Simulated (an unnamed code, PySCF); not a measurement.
# C6H14O: results and run times by method

C6H14O (SMILES CCCOC(C)C) has 21 atoms, and is taken here as neutral and with spin multiplicity 1.

Neighbour distances: C–O 1.41 to 1.42 Å, C–C 1.52 to 1.53 Å, C–H 1.09 to 1.10 Å. Single points, run with the unnamed code. Each one ran with 4 threads of an Intel Xeon Platinum 8259CL (Cascade Lake).
- r²SCAN-D4 (def2-SVP, 168 functions; no search from other starts): 2.4 s; energy −311.86455 hartree
- HF (STO-3G, 49 functions): 0.38 s; energy −306.45663 hartree

No cost ratio is given, since the runs differ in settings.

Another geometry was used too. Neighbour distances: C–O 1.40 to 1.41 Å, C–C 1.51 to 1.52 Å, C–H 1.10 to 1.11 Å. NMR calculation, run with PySCF 2.14.0 (with in-house routines). Settings: pcSseg-1 (189 functions); density fitting; continuum solvent, chloroform; PBE0. Result: mean C shielding 146.5 ppm, mean H shielding 29.66 ppm, HOMO–LUMO gap 8.86 eV.

The r²SCAN-D4/def2-SVP run was launched with `dft run input.yaml --threads 4 --pin off --max-ram 8700MiB --events-out events.jsonl --progress --plain --runs-dir runs`.

Each time is the wall time of a single run on a shared host, where other jobs can slow it. The unnamed code was a development build of December 2026, and later builds may differ in speed. Unless noted, its times include a search for a lower state from other starts. The results hold for the settings shown, and need not be converged.
